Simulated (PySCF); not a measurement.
# C7H9NOSi: results and run times by method

C7H9NOSi (SMILES [SiH3]OC=Cc1ccncc1) has 19 atoms, and is taken here as neutral and with spin multiplicity 1. An NMR calculation at the PBE0/pcSseg-1 level (222 basis functions) needed 47 s in PySCF, on 1 thread of an Arm Neoverse V1.

Neighbour distances include: Si–O 1.68 Å, C–O 1.34 Å, C–N 1.33 Å, C–C 1.34 to 1.46 Å. NMR calculations, computed with PySCF 2.14.0 (with in-house routines). Settings: pcSseg-1 (222 functions); density fitting. Hardware for each run: 1 thread of an Arm Neoverse V1.
- KT2: 68 s; mean C shielding 54.2 ppm, mean H shielding 24.72 ppm, HOMO–LUMO gap 3.48 eV
- PBE0 (continuum solvent, dichloromethane): 47 s; mean C shielding 44.3 ppm, mean H shielding 24.49 ppm, HOMO–LUMO gap 5.22 eV

No ratio is drawn from the two times, since the runs differ in settings.

Each time is the wall time of a single run on a shared host, where other jobs can slow it. The results hold for the settings shown, and need not be converged.
